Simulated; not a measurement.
# What LDA and CCSD(T) cost for BPNH5S

BPNH5S (SMILES NBPS) has 9 atoms, and is taken here as neutral and with spin multiplicity 1. A run at the CCSD(T)/def2-TZVPP level (216 basis functions) took 87 s, on 2 threads of an Arm Neoverse V1.

Neighbour distances include: P–S 2.13 Å, B–P 1.95 Å, B–N 1.38 Å, S–H 1.34 Å. Single points, run with an electronic-structure code. Each one ran with 2 threads of an Arm Neoverse V1.

| Method | Basis | Energy (hartree) | Correlation energy (hartree) | HOMO–LUMO gap (eV) | Dipole (D) | Wall time | Notes |
| --- | --- | --- | --- | --- | --- | --- | --- |
| LDA | def2-TZVPP (216 functions) | −818.87119 | – | 3.82 | – | 1.5 s |  |
| BLYP-D4 | def2-TZVPP (216 functions) | −822.23809 | – | 3.96 | – | 2.9 s |  |
| B97M-V | def2-TZVPP (216 functions) | −822.07637 | – | 4.55 | – | 13 s |  |
| r²SCAN-D4 | def2-TZVPP (216 functions) | −822.16162 | – | 4.43 | 2.56 | 6.5 s | also forces |
| HSE06-D4 | def2-TZVPP (216 functions) | −821.88075 | – | 5.24 | – | 4.2 s |  |
| LC-ωPBE | def2-TZVPP (216 functions) | −821.98901 | – | 10.89 | – | 3.3 s |  |
| PBE0-D4 | def2-TZVPP (216 functions) | −821.90039 | – | 6.02 | – | 3.9 s |  |
| PBE-QIDH | def2-TZVPP (216 functions) | −821.70874 | – | – | – | 7.5 s | 12 frozen orbitals |
| MP2 | def2-QZVPP (404 functions) | −821.14535 | −0.69665 | – | – | 25 s | 12 frozen orbitals |
| RPA@PBE | def2-TZVPP (216 functions) | −821.48424 | −1.10952 | – | – | 6.0 s | 12 frozen orbitals |
| CCSD(T) | def2-TZVPP (216 functions) | −821.15189 | −0.72825 | – | – | 87 s | 12 frozen orbitals |

On like hardware and at like settings, PBE-QIDH/def2-TZVPP took about 5.0 times as long as LDA/def2-TZVPP, RPA@PBE/def2-TZVPP about 4.0 times and CCSD(T)/def2-TZVPP about 58 times. No ratio to LDA/def2-TZVPP is drawn for r²SCAN-D4/def2-TZVPP or MP2/def2-QZVPP, since the runs differ in settings.

The CCSD(T)/def2-TZVPP run was launched with `dft run in.yaml --threads 2 --pin off --events-out ev --progress --plain --max-ram 4352MiB`.

Each time is the wall time of a single run on a shared host, where other jobs can slow it. The times of the program are those of a development build of December 2026. Unless noted, its times include a search for a lower state from other starts. The results hold for the settings shown, and need not be converged.
